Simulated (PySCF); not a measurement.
# How long does CAM-B3LYP take for C2H8GdO2?

C2H8GdO2 has 13 atoms, and is taken here with a charge of +3 and with spin multiplicity 1. A run at the CAM-B3LYP level (129 basis functions) finished in 11 s in PySCF, on 2 threads of an Arm Neoverse V1, building on an earlier run. Every run below took under a minute.

Neighbour distances: Gd–O 2.19 Å, C–O 1.57 Å, O–H 0.99 Å, C–H 1.10 Å. Single points with forces, run with PySCF 2.14.0. Settings: Gd lcecp-1-SVP with ECP53, O def2-SVP, H def2-SVP, C def2-SVP (129 functions); density fitting; 7 f electrons in the core, outside the multiplicity; started from an earlier run. Each run used 2 threads of an Arm Neoverse V1.

| Method | Energy (hartree) | HOMO–LUMO gap (eV) | Wall time |
| --- | --- | --- | --- |
| M06-L | −266.02194 | 4.30 | 15 s |
| r²SCAN | −265.93013 | 4.33 | 15 s |
| CAM-B3LYP | −265.90782 | 8.37 | 11 s |
| TPSSh | −266.06141 | 4.91 | 14 s |

No ratio to M06-L is drawn for CAM-B3LYP or TPSSh, because of a start from an earlier run.

Another geometry was used too. Neighbour distances: Gd–O 2.19 Å, C–O 1.57 Å, O–H 1.00 Å, C–H 1.11 Å. Single points with forces, run with PySCF 2.14.0. Settings: Gd lcecp-1-SVP with ECP53, O def2-SVP, H def2-SVP, C def2-SVP (129 functions); density fitting; 7 f electrons in the core, outside the multiplicity; started from an earlier run. Each one ran with 2 threads of an AMD EPYC 7R43 (Zen 3).

| Method | Energy (hartree) | HOMO–LUMO gap (eV) | Wall time |
| --- | --- | --- | --- |
| BLYP | −265.94173 | 3.53 | 16 s |
| HF | −264.35129 | 13.00 | 7.8 s |

No cost ratio is given, because of a start from an earlier run.

The CAM-B3LYP run was launched with `OMP_NUM_THREADS=2 python run.py`.

Each time is the wall time of a single run on a host shared with other jobs, which makes it rough. Results belong to these settings; their convergence is not shown here.
